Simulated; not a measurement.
The cost of calculations on C3H9Sb

C3H9Sb (SMILES CC[CH2][SbH2]) has 13 atoms, and is taken here as neutral and with spin multiplicity 1. A run at the CCSD(T)/def2-TZVPP level (269 basis functions) finished in 3.1 min, on 4 threads of an Intel Xeon Platinum 8259CL (Cascade Lake). Every run below took under five minutes.

Neighbour distances: C–Sb 2.17 Å, C–C 1.52 Å, Sb–H 1.71 Å, C–H 1.09 Å. Single points, computed with an electronic-structure code. Settings: core potential. Each run used 4 threads of an Intel Xeon Platinum 8259CL (Cascade Lake).

Method     Basis                       Energy (hartree)  Correlation energy (hartree)  HOMO–LUMO gap (eV)  Dipole (D)  Wall time  Notes
PBE-D4     def2-TZVPP (269 functions)  −359.84242        –                             4.97                0.91        3.3 s      also forces
r²SCAN-D4  def2-TZVPP (269 functions)  −360.03394        –                             5.49                0.95        5.5 s      also forces
PBE0-D4    def2-TZVPP (269 functions)  −359.87894        –                             6.72                –           4.0 s
ωB97M-V    def2-TZVPP (269 functions)  −359.89364        –                             10.37               0.82        15 s       also forces
ωB97X-V    def2-TZVPP (269 functions)  −359.96457        –                             10.73               –           8.5 s
B2PLYP     def2-TZVPP (269 functions)  −359.68543        –                             –                   –           7.5 s      7 frozen orbitals
MP2        def2-QZVPP (523 functions)  −359.30331        −1.16784                      –                   –           29 s       7 frozen orbitals
CCSD(T)    def2-TZVPP (269 functions)  −359.09441        −0.96662                      –                   –           3.1 min    7 frozen orbitals

With matching settings and hardware, r²SCAN-D4/def2-TZVPP took about 1.7 times as long as PBE-D4/def2-TZVPP, and ωB97M-V/def2-TZVPP about 4.5 times. No ratio to PBE-D4/def2-TZVPP is drawn for the other higher levels, since the runs differ in settings.

The CCSD(T)/def2-TZVPP run was launched with:
    dft run in.yaml --threads 4 --pin off --events-out ev --progress --plain --max-ram 10444MiB

Each time is the wall time of a single run on a shared host, where other jobs can slow it. The program was a development build of December 2026, and later builds may differ in speed. Unless noted, its times include a search for a lower state from other starts. Results belong to these settings; their convergence is not shown here.
